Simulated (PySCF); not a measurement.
# The cost of calculations on C7H8Cl2Si

C7H8Cl2Si (SMILES C[Si](Cl)(Cl)c1ccccc1) has 18 atoms, and is taken here as neutral and with spin multiplicity 1. An NMR calculation at the PBE0/pcSseg-1 level (231 basis functions) finished in 2.0 min in PySCF, on 1 thread of an AMD EPYC. Every run below took under five minutes.

Neighbour distances: Si–Cl 2.07 Å, Si–C 1.86 Å, C–C 1.39 to 1.40 Å, C–H 1.09 to 1.10 Å. NMR calculations, run with PySCF 2.14.0 (with in-house routines). Settings: pcSseg-1 (231 functions); density fitting. Each one ran with 1 thread of an AMD EPYC.

| Method | Mean C shielding (ppm) | Mean H shielding (ppm) | HOMO–LUMO gap (eV) | Wall time | Notes |
| --- | --- | --- | --- | --- | --- |
| PBE0 | 65.6 | 26.10 | 6.60 | 2.0 min | continuum solvent, cyclohexane |
| WP04 | 53.9 | 26.53 | 5.63 | 1.8 min | continuum solvent, chloroform |
| ωB97X-D | 64.7 | 26.13 | 10.08 | 2.7 min | continuum solvent, chloroform |

No ratio to PBE0 is drawn for WP04 or ωB97X-D, since the runs differ in settings.

Times are wall-clock times, each measured once on a host shared with other jobs, which makes it rough. Results belong to these settings; their convergence is not shown here.
